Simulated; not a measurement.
# C2H4OSi: results and run times by method

C2H4OSi has 8 atoms, and is taken here as neutral and with spin multiplicity 1. A run at the CCSD(T)/def2-TZVPP level (191 basis functions) took 30 s, on 2 threads of an Intel Xeon Platinum 8488C (Sapphire Rapids).

Neighbour distances include: Si–O 1.66 Å, Si–C 1.87 Å, C–C 1.34 Å, O–H 0.96 Å. Single points, computed with an electronic-structure code. Settings: def2-TZVPP (191 functions). Each run used 2 threads of an Intel Xeon Platinum 8488C (Sapphire Rapids).

| Method | Energy (hartree) | Correlation energy (hartree) | HOMO–LUMO gap (eV) | Wall time | Notes |
| --- | --- | --- | --- | --- | --- |
| PBE-D4 | −443.06110 | – | – | 1.4 s |  |
| r²SCAN-D4 | −443.27543 | – | – | 2.2 s |  |
| B3LYP-D4 | −443.42650 | – | – | 1.8 s |  |
| PBE0-D4 | −443.09254 | – | 4.40 | 1.9 s |  |
| ωB97M-V | −443.31572 | – | – | 4.7 s |  |
| CCSD(T) | −442.64410 | −0.72296 | – | 30 s | 8 frozen orbitals |

With matching settings and hardware, r²SCAN-D4 took about 1.6 times as long as PBE-D4, ωB97M-V about 3.5 times and CCSD(T) about 22 times.

The CCSD(T) run was launched with `dft run in.yaml --threads 2 --pin off --events-out ev --progress --plain --max-ram 4352MiB`.

Times are wall-clock times, each measured once on a shared host, where other jobs can slow it. The program was a development build of December 2026, and later builds may differ in speed. Unless noted, its times include a search for a lower state from other starts. Results belong to these settings; their convergence is not shown here.
